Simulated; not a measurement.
# How long does HSE06 take for CaSnS2?

The system is a crystal of composition CaSnS2. A run at the HSE06 level (4 atoms, 4×4×4 k mesh) took 78 s, on 2 threads of an Arm Neoverse V1. Every run below took under five minutes.

Cell: 4 atoms, space group P4/mmm, edges of 4.071, 4.071 and 5.770 Å, angles of 90°, 23.91 Å³ per atom. Single points with forces, stress and bands on a path, run with an electronic-structure code. Settings: no spin polarisation. Hardware for each run: 2 threads of an Arm Neoverse V1.

| Method | Basis | k mesh | Gap (eV) | Pressure (GPa) | Wall time | Notes |
| --- | --- | --- | --- | --- | --- | --- |
| PBE | PAW, 420 eV | 6×6×4 | 0.26 | 0.8 | 4.5 s |  |
| r²SCAN | PAW, 500 eV | 6×6×4 | 0.19 | 0.0 | 6.4 s |  |
| HSE06 | PAW, 420 eV | 4×4×4 | 0.12 | −0.1 | 78 s | also fields on a grid |

No ratio to PBE is drawn for r²SCAN or HSE06, since the runs differ in settings.

Starting cell: 4 atoms, space group P4/mmm, edges of 4.090, 4.090 and 5.798 Å, angles of 90°, 24.24 Å³ per atom. Relaxation of cell and atoms, computed with an electronic-structure code. Settings: plane waves to 500 eV with PAW; a 6×6×4 k mesh; no spin polarisation. r²SCAN took 18 s on 2 threads of an Arm Neoverse V1. Result: relaxed volume 23.91 Å³/atom, gap 0.19 eV.

The HSE06 run was launched with `dft run input.yaml --threads 2 --pin off --max-ram 2211MiB --backend cpu --events-out ev --progress --plain --runs-dir out`.

Each time is the wall time of a single run on a shared host, where other jobs can slow it. The program was a development build of December 2026, and later builds may differ in speed. Gaps are read on the k mesh, which can miss the band edges. Results belong to these settings; their convergence is not shown here.
